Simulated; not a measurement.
# GaSi2HF: results and run times by method

GaSi2HF has 5 atoms, and is taken here with a charge of +1 and with spin multiplicity 1. A run at the r²SCAN-D4/def2-SVP level (87 basis functions) needed 1.8 s, on 2 threads of an Arm Neoverse V2.

Neighbour distances: Ga–Si 2.56 to 2.59 Å, Si–F 1.83 Å, Si–H 1.53 Å. Single points, run with an electronic-structure code. Each one ran with 2 threads of an Arm Neoverse V2.
- r²SCAN-D4 (def2-SVP, 87 functions; no search from other starts): 1.8 s; energy −2603.33604 hartree, HOMO–LUMO gap 1.10 eV
- HF (STO-3G, 42 functions): 1.2 s; energy −2570.43472 hartree

No cost ratio is given, since the runs differ in settings.

The r²SCAN-D4/def2-SVP run was launched with `dft run input.yaml --threads 2 --pin off --max-ram 4350MiB --events-out events.jsonl --progress --plain --runs-dir runs`.

Times are wall-clock times, each measured once on a shared host, where other jobs can slow it. The times of the program are those of a development build of December 2026. Unless noted, its times include a search for a lower state from other starts. Results belong to these settings; their convergence is not shown here.
